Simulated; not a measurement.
C3H2Al: results and run times by method

C3H2Al (SMILES [CH+]=C=[CH][Al]) has 6 atoms, and is taken here with a charge of +1 and with spin multiplicity 3, which need not be its ground state. A run at the r²SCAN-D4/def2-SVP level (70 basis functions) took 3.6 s, on 1 thread of an Arm Neoverse V1. Every run below took under ten seconds.

Neighbour distances: Al–C 1.96 Å, C–C 1.23 to 1.35 Å, C–H 1.06 to 1.09 Å. Single points, run with an electronic-structure code. Settings: unrestricted. Each one ran with 1 thread of an Arm Neoverse V1.

Method     Basis                    Energy (hartree)  Wall time  Notes
r²SCAN-D4  def2-SVP (70 functions)  −357.26493        3.6 s      no search from other starts
HF         STO-3G (26 functions)    −352.10948        0.18 s

No ratio is drawn from the two times, since the runs differ in settings. ⟨S²⟩ of the unrestricted determinant reaches 2.47, against 2.00 for a pure spin state.

The r²SCAN-D4/def2-SVP run was launched with:
    dft run input.yaml --threads 1 --pin off --max-ram 2610MiB --events-out events.jsonl --progress --plain --runs-dir runs

Times are wall-clock times, each measured once on a host shared with other jobs, which makes it rough. The times of the program are those of a development build of December 2026. Unless noted, its times include a search for a lower state from other starts. The results hold for the settings shown, and need not be converged.
